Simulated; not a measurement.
# Timings for C2H4F3Si: HF and r²SCAN

C2H4F3Si (SMILES [CH2-][CH+][F+][SiH](F)F) has 10 atoms, and is taken here with a charge of +1 and with spin multiplicity 1. A run at the r²SCAN-D4/def2-SVP level (108 basis functions) needed 1.2 s, on 2 threads of an Intel Xeon 6975P-C (Granite Rapids). Every run below took under ten seconds.

Neighbour distances include: Si–F 1.56 to 1.78 Å, C–F 1.47 Å, C–C 1.30 Å, Si–H 1.42 Å. Single points, run with an electronic-structure code. Each run used 2 threads of an Intel Xeon 6975P-C (Granite Rapids).
- r²SCAN-D4 (def2-SVP, 108 functions; no search from other starts): 1.2 s; energy −666.82879 hartree, HOMO–LUMO gap 6.35 eV
- HF (STO-3G, 38 functions): 0.14 s; energy −656.66800 hartree

No cost ratio is given, since the runs differ in settings.

The r²SCAN-D4/def2-SVP run was launched with `dft run input.yaml --threads 2 --pin off --max-ram 4350MiB --events-out events.jsonl --progress --plain --runs-dir runs`.

Times are wall-clock times, each measured once on a shared host, where other jobs can slow it. The program was a development build of December 2026, and later builds may differ in speed. Unless noted, its times include a search for a lower state from other starts. The results hold for the settings shown, and need not be converged.
